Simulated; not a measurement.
# How long does HSE06 take for Mo18CS34?

The system is a supercell of composition Mo18CS34. A run at the HSE06 level (53 atoms, 1×1×1 shifted k mesh) took 2.8 min, on 8 threads of an Intel Xeon Platinum 8259CL (Cascade Lake), building on an earlier run.

Cell: 53 atoms, edges of 9.367, 9.367 and 12.083 Å, angles of 90°, 90° and 120°, 17.32 Å³ per atom. Single points with forces, computed with an electronic-structure code. Settings: a 1×1×1 shifted k mesh; no spin polarisation.

| Method | Basis | Gap (eV) | Largest force (eV/Å) | Wall time | Hardware | Notes |
| --- | --- | --- | --- | --- | --- | --- |
| LDA | PAW (an earlier set), 420 eV | 0.98 | 0.431 | 12 s | 8 threads, Intel Xeon Platinum 8259CL (Cascade Lake) |  |
| PBE | PAW (an earlier set), 550 eV | 1.02 | 0.026 | 18 s | 8 threads, Intel Xeon Platinum 8259CL (Cascade Lake) |  |
| r²SCAN | PAW (an earlier set), 500 eV | 1.14 | 0.310 | 27 s | 8 threads, Intel Xeon Platinum 8259CL (Cascade Lake) |  |
| HSE06 | PAW (an earlier set), 420 eV | – | 0.579 | 2.8 min | 8 threads, Intel Xeon Platinum 8259CL (Cascade Lake) | started from an earlier run; also populations and analysis of states |
| HSE06 | PAW (an earlier set), 420 eV | – | 0.579 | 40 s | 1 × NVIDIA H100 + 2 threads, AMD EPYC 7R13 (Zen 3) | started from an earlier run; also populations and analysis of states |

No ratio to PBE is drawn for r²SCAN, HSE06 (CPU) or HSE06 (GPU), since the runs differ in hardware or settings. At one k point in this cell, the results of HSE06 (CPU) and HSE06 (GPU) may be off.

The HSE06 (CPU) run was launched with `dft run input.yaml --threads 8 --pin off --max-ram 18841MiB --backend cpu --events-out ev --progress --plain --runs-dir out`.

Times are wall-clock times, each measured once on a host shared with other jobs, which makes it rough. Other jobs may have used the GPU too. The times of the program are those of a development build of December 2026. Gaps lie between the cell's highest filled and lowest empty level on the k mesh. The 1×1×1 mesh is coarse, and a denser one would cost more. Results belong to these settings; their convergence is not shown here.
